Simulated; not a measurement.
# AlSi2NH at 2 levels of theory: results, times and hardware

AlSi2NH (SMILES [H+].[N+]1=[Si]=[Al-2][Si-]=1) has 5 atoms, and is taken here with a charge of −1 and with spin multiplicity 1. A run at the r²SCAN-D4/def2-SVPD level (100 basis functions) finished in 2.5 s, on 1 thread of an Intel Xeon at 2.7 GHz. Every run below took under ten seconds.

Neighbour distances: Al–Si 2.46 Å, Si–N 1.69 Å. No bond of normal length joins AlSi2N and H, which come within 2.06 Å. Single points, run with an electronic-structure code. Hardware for each run: 1 thread of an Intel Xeon at 2.7 GHz.

| Method | Basis | Energy (hartree) | HOMO–LUMO gap (eV) | Wall time | Notes |
| --- | --- | --- | --- | --- | --- |
| r²SCAN-D4 | def2-SVPD (100 functions) | −876.31181 | 0.75 | 2.5 s | no search from other starts |
| HF | STO-3G (33 functions) | −864.12461 | – | 0.22 s |  |

No cost ratio is given, since the runs differ in settings. The highest filled level lies above zero in at least one run, where the extra charge is then held only by the finite basis.

The r²SCAN-D4/def2-SVPD run was launched with `dft run input.yaml --threads 1 --pin off --max-ram 2610MiB --events-out events.jsonl --progress --plain --runs-dir runs`.

Each time is the wall time of a single run on a host shared with other jobs, which makes it rough. The program was a development build of December 2026, and later builds may differ in speed. Unless noted, its times include a search for a lower state from other starts. Results belong to these settings; their convergence is not shown here.
